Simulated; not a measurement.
Timings for NaB2GeH3: r²SCAN, CCSD(T) and more

NaB2GeH3 has 7 atoms, and is taken here as neutral and with spin multiplicity 3, which need not be its ground state. A run at the CCSD(T)/def2-TZVP level (160 basis functions) finished in 4.4 min, on 2 threads of an Arm Neoverse V1. Every run below took under five minutes.

Neighbour distances include: Na–Ge 2.77 Å, B–Ge 1.97 Å, Na–B 3.07 Å, B–B 1.60 Å. Single points, run with an electronic-structure code. Settings: unrestricted. Each run used 2 threads of an Arm Neoverse V1.

Method     Basis                    Energy (hartree)  Wall time  Notes
r²SCAN-D4  def2-SVP (90 functions)  −2290.29211       3.9 s      no search from other starts
HF         STO-3G (40 functions)    −2261.98981       0.46 s

No ratio is drawn from the two times, since the runs differ in settings.

Another geometry was used too. Neighbour distances include: Na–Ge 2.89 Å, B–Ge 2.08 Å, Na–B 2.59 Å, B–B 1.62 Å. Single point, run with an electronic-structure code. Settings: def2-TZVP (160 functions); unrestricted. CCSD(T) (12 frozen orbitals) took 4.4 min on 2 threads of an Arm Neoverse V1. Result: energy −2288.93619 hartree, correlation energy −0.65156 hartree.

The CCSD(T)/def2-TZVP run was launched with:
    dft run input.yaml --threads 2 --pin off --max-ram 4350MiB --events-out events.jsonl --progress --plain --runs-dir runs

Each time is the wall time of a single run on a shared host, where other jobs can slow it. The program was a development build of December 2026, and later builds may differ in speed. Unless noted, its times include a search for a lower state from other starts. The results hold for the settings shown, and need not be converged.
